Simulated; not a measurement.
# What PBE and CCSD(T) cost for BNH3Cl3

BNH3Cl3 has 8 atoms, and is taken here as neutral and with spin multiplicity 1. A run at the CCSD(T)/def2-TZVPP level (230 basis functions) took 1.9 min, on 4 threads of an Arm Neoverse V1. Every run below took under five minutes.

Neighbour distances: B–Cl 1.74 Å, B–N 1.50 Å, Cl–H 1.60 Å, N–H 1.01 to 1.24 Å. The geometry comes from a search for a transition state. Single points, computed with an electronic-structure code. Hardware for each run: 4 threads of an Arm Neoverse V1.

| Method | Basis | Energy (hartree) | Correlation energy (hartree) | HOMO–LUMO gap (eV) | Wall time | Notes |
| --- | --- | --- | --- | --- | --- | --- |
| LDA | def2-TZVPP (230 functions) | −1457.00990 | – | – | 1.2 s |  |
| PBE-D4 | def2-TZVPP (230 functions) | −1461.53629 | – | – | 1.9 s |  |
| B97M-V | def2-TZVPP (230 functions) | −1461.83978 | – | – | 8.0 s |  |
| r²SCAN-D4 | def2-TZVPP (230 functions) | −1462.06428 | – | – | 4.3 s |  |
| HF | STO-3G (40 functions) | −1443.67731 | – | – | 0.15 s |  |
| B3LYP-D4 | def2-TZVPP (230 functions) | −1462.25664 | – | – | 2.8 s |  |
| PBE0-D4 | def2-TZVPP (230 functions) | −1461.65242 | – | 6.66 | 3.3 s |  |
| ωB97M-V | def2-TZVPP (230 functions) | −1462.09351 | – | – | 8.5 s |  |
| PBE-QIDH | def2-TZVPP (230 functions) | −1461.38459 | – | – | 5.0 s | 17 frozen orbitals |
| MP2 | def2-QZVPP (414 functions) | −1460.58420 | −0.99599 | – | 17 s | 17 frozen orbitals |
| RPA@PBE | def2-TZVPP (230 functions) | −1460.96671 | −1.48014 | – | 4.7 s | 17 frozen orbitals |
| CCSD(T) | def2-TZVPP (230 functions) | −1460.55468 | −1.00810 | – | 1.9 min | 17 frozen orbitals |

On like hardware and at like settings, PBE-QIDH/def2-TZVPP took about 2.6 times as long as PBE-D4/def2-TZVPP, RPA@PBE/def2-TZVPP about 2.4 times and CCSD(T)/def2-TZVPP about 58 times. No ratio to PBE-D4/def2-TZVPP is drawn for MP2/def2-QZVPP, since the runs differ in settings.

The CCSD(T)/def2-TZVPP run was launched with `dft run in.yaml --threads 4 --pin off --events-out ev --progress --plain --max-ram 9574MiB`.

Each time is the wall time of a single run on a shared host, where other jobs can slow it. The program was a development build of December 2026, and later builds may differ in speed. Unless noted, its times include a search for a lower state from other starts. Results belong to these settings; their convergence is not shown here.
